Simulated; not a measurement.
# What PBE and r²SCAN cost for EuB6

The system is a crystal of composition EuB6. A relaxation of cell and atoms at the r²SCAN level (7 atoms, 10×10×10 k mesh) took 2.7 min, on 1 thread of an Arm Neoverse V1. Every run below took under five minutes.

Starting cell: 7 atoms, space group Pm-3m, edges of 4.158 Å, angles of 90°, 10.27 Å³ per atom. Relaxations of cell and atoms, computed with an electronic-structure code. Further output: populations. Settings: a 10×10×10 k mesh; spin-polarised. Hardware for each run: 1 thread of an Arm Neoverse V1.
- PBE (plane waves to 420 eV with PAW): 68 s; relaxed volume 10.25 Å³/atom, no gap, net moment 6.82 μB
- r²SCAN (plane waves to 500 eV with PAW): 2.7 min; relaxed volume 10.23 Å³/atom, no gap, net moment 6.86 μB

No cost ratio is given, since the runs differ in settings.

The r²SCAN run was launched with `dft run input.yaml --threads 1 --pin off --max-ram 2560MiB --backend cpu --events-out ev --progress --plain --runs-dir out`.

Times are wall-clock times, each measured once on a shared host, where other jobs can slow it. The program was a development build of December 2026, and later builds may differ in speed. With spin, its times can include a search for a lower state. Some runs may not have reached the lowest state. The results hold for the settings shown, and need not be converged.
